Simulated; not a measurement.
# How long does CCSD(T) take for C3H9BO?

C3H9BO (SMILES CBCOC) has 14 atoms, and is taken here as neutral and with spin multiplicity 1. A run at the CCSD(T)/def2-TZVPP level (281 basis functions) needed 3.1 min, on 4 threads of an Arm Neoverse V2.

Neighbour distances: C–O 1.40 Å, B–C 1.55 to 1.56 Å, C–H 1.09 to 1.11 Å, B–H 1.20 Å. Single points, run with an electronic-structure code. Hardware for each run: 4 threads of an Arm Neoverse V2.

| Method | Basis | Energy (hartree) | Correlation energy (hartree) | HOMO–LUMO gap (eV) | Dipole (D) | Wall time | Notes |
| --- | --- | --- | --- | --- | --- | --- | --- |
| PBE-D4 | def2-TZVPP (281 functions) | −219.57733 | – | 4.15 | 0.79 | 2.2 s | also forces |
| r²SCAN-D4 | def2-TZVPP (281 functions) | −219.73678 | – | 4.87 | 0.81 | 4.0 s | also forces |
| B3LYP-D4 | def2-TZVPP (281 functions) | −219.89821 | – | 6.29 | 0.89 | 3.8 s | also forces |
| PBE0-D4 | def2-TZVPP (281 functions) | −219.60729 | – | 6.75 | – | 2.4 s |  |
| ωB97X-V | def2-TZVPP (281 functions) | −219.80455 | – | 11.43 | – | 7.0 s |  |
| B2PLYP | def2-TZVPP (281 functions) | −219.67428 | – | – | – | 4.6 s | 5 frozen orbitals |
| MP2 | def2-QZVPP (555 functions) | −219.38612 | −0.92216 | – | – | 22 s | 5 frozen orbitals |
| CCSD(T) | def2-TZVPP (281 functions) | −219.40255 | −0.94912 | – | – | 3.1 min | 5 frozen orbitals |

At the same numerical settings on the same kind of machine, r²SCAN-D4/def2-TZVPP took about 1.8 times as long as PBE-D4/def2-TZVPP, and B3LYP-D4/def2-TZVPP about 1.7 times. No ratio to PBE-D4/def2-TZVPP is drawn for the other higher levels, since the runs differ in settings.

The CCSD(T)/def2-TZVPP run was launched with `dft run in.yaml --threads 4 --pin off --events-out ev --progress --plain --max-ram 10444MiB`.

Each time is the wall time of a single run on a shared host, where other jobs can slow it. The program was a development build of December 2026, and later builds may differ in speed. Unless noted, its times include a search for a lower state from other starts. The results hold for the settings shown, and need not be converged.
